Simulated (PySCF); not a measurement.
# C6H9FO at 2 levels of theory: results, times and hardware

C6H9FO (SMILES COC=CCC=CF) has 17 atoms, and is taken here as neutral and with spin multiplicity 1. An NMR calculation at the PBE0/pcSseg-1 level (181 basis functions) needed 33 s in PySCF, on 1 thread of an Arm Neoverse V1. Every run below took under a minute.

Neighbour distances: C–F 1.35 Å, C–O 1.36 to 1.41 Å, C–C 1.32 to 1.50 Å, C–H 1.08 to 1.09 Å. NMR calculations, computed with PySCF 2.14.0 (with in-house routines). Settings: pcSseg-1 (181 functions); density fitting. Each one ran with 1 thread of an Arm Neoverse V1.
- BLYP: 33 s; mean C shielding 74.4 ppm, mean H shielding 27.42 ppm, HOMO–LUMO gap 4.65 eV
- PBE0 (also field gradients and fields on a grid): 33 s; mean C shielding 83.6 ppm, mean H shielding 27.33 ppm, HOMO–LUMO gap 6.84 eV

No ratio is drawn from the two times, since the runs differ in settings.

Each time is the wall time of a single run on a shared host, where other jobs can slow it. The results hold for the settings shown, and need not be converged.
